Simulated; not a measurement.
# CH3NSSi at 6 levels of theory: results, times and hardware

CH3NSSi has 7 atoms, and is taken here as neutral and with spin multiplicity 1. A run at the CCSD(T)/def2-TZVPP level (188 basis functions) finished in 51 s, on 2 threads of an Arm Neoverse V2. Every run below took under a minute.

Neighbour distances include: Si–S 2.06 Å, C–S 1.95 Å, Si–N 1.63 Å, Si–C 2.20 Å. Single points, run with an electronic-structure code. Settings: def2-TZVPP (188 functions). Each one ran with 2 threads of an Arm Neoverse V2.
- PBE-D4: 2.4 s; energy −781.94737 hartree
- r²SCAN-D4: 5.5 s; energy −782.26572 hartree
- B3LYP-D4: 3.1 s; energy −782.41377 hartree
- PBE0-D4: 3.5 s; energy −782.00300 hartree, HOMO–LUMO gap 5.60 eV
- ωB97M-V: 11 s; energy −782.29142 hartree
- CCSD(T) (12 frozen orbitals): 51 s; energy −781.25499 hartree, correlation energy −0.72385 hartree

At the same numerical settings on the same kind of machine, r²SCAN-D4 took about 2.3 times as long as PBE-D4, ωB97M-V about 4.4 times and CCSD(T) about 21 times.

The CCSD(T) run was launched with `dft run in.yaml --threads 2 --pin off --events-out ev --progress --plain --max-ram 4352MiB`.

Times are wall-clock times, each measured once on a host shared with other jobs, which makes it rough. The program was a development build of December 2026, and later builds may differ in speed. Unless noted, its times include a search for a lower state from other starts. The results hold for the settings shown, and need not be converged.
